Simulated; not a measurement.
# LiGeH3O: results and run times by method

LiGeH3O has 6 atoms, and is taken here as neutral and with spin multiplicity 1. A run at the CCSD(T)/def2-TZVPP level (140 basis functions) finished in 16 s, on 2 threads of an Intel Xeon Platinum 8259CL (Cascade Lake). Every run below took under a minute.

Neighbour distances: Ge–O 1.84 Å, Li–Ge 2.46 Å, Ge–H 1.57 Å, O–H 0.96 Å. Single points, computed with an electronic-structure code. Settings: def2-TZVPP (140 functions). Each run used 2 threads of an Intel Xeon Platinum 8259CL (Cascade Lake).
- PBE-D4: 1.8 s; energy −2161.17757 hartree
- r²SCAN-D4: 3.7 s; energy −2161.54641 hartree
- B3LYP-D4: 2.9 s; energy −2161.66209 hartree
- PBE0-D4: 2.8 s; energy −2161.23587 hartree, HOMO–LUMO gap 4.20 eV
- ωB97M-V: 7.0 s; energy −2161.44452 hartree
- CCSD(T) (10 frozen orbitals): 16 s; energy −2160.05519 hartree, correlation energy −0.58300 hartree

At the same numerical settings on the same kind of machine, r²SCAN-D4 took about 2.0 times as long as PBE-D4, ωB97M-V about 3.9 times and CCSD(T) about 8.8 times.

The CCSD(T) run was launched with `dft run in.yaml --threads 2 --pin off --events-out ev --progress --plain --max-ram 4352MiB`.

Times are wall-clock times, each measured once on a shared host, where other jobs can slow it. The program was a development build of December 2026, and later builds may differ in speed. Unless noted, its times include a search for a lower state from other starts. Results belong to these settings; their convergence is not shown here.
